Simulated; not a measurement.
# How long does r²SCAN take for O53?

The system is a supercell of composition O53. A run at the r²SCAN level (53 atoms, 4×4×4 k mesh) needed 2.2 min, on 8 threads of an Intel Xeon at 2.5 GHz (Skylake/Cascade Lake). Every run below took under five minutes.

Cell: 53 atoms, edges of 12.610 Å, angles of 47°, 18.48 Å³ per atom. Single points with forces and stress, run with an electronic-structure code. Settings: plane waves to 500 eV with PAW; a 3×3×3 k mesh; no spin polarisation.
- PBE: 2.7 min on 8 threads of an AMD EPYC (Zen 3); no gap, pressure −3.3 GPa, largest force 0.740 eV/Å
- PBEsol: 1.7 min on 8 threads of an Intel Xeon at 2.5 GHz (Skylake/Cascade Lake); no gap, pressure −4.8 GPa, largest force 1.305 eV/Å

No ratio is drawn from the two times, since the runs differ in hardware. The forces show that the atoms are well away from equilibrium.

Another structure of this composition: 53 atoms, edges of 12.998, 12.534 and 7.242 Å, angles of 77.1°, 70° and 32.9°, 11.27 Å³ per atom. Single point with forces and stress, run with an electronic-structure code. Settings: plane waves to 500 eV with PAW; a 4×4×4 k mesh; no spin polarisation. r²SCAN took 2.2 min on 8 threads of an Intel Xeon at 2.5 GHz (Skylake/Cascade Lake). Result: no gap, pressure −7.6 GPa, largest force 2.443 eV/Å.

The forces show that the atoms are well away from equilibrium.

The r²SCAN run was launched with `dft run input.yaml --threads 8 --pin off --max-ram 26624MiB --backend cpu --events-out ev --progress --plain --runs-dir out`.

Each time is the wall time of a single run on a host shared with other jobs, which makes it rough. The times of the program are those of a development build of December 2026. Results belong to these settings; their convergence is not shown here.
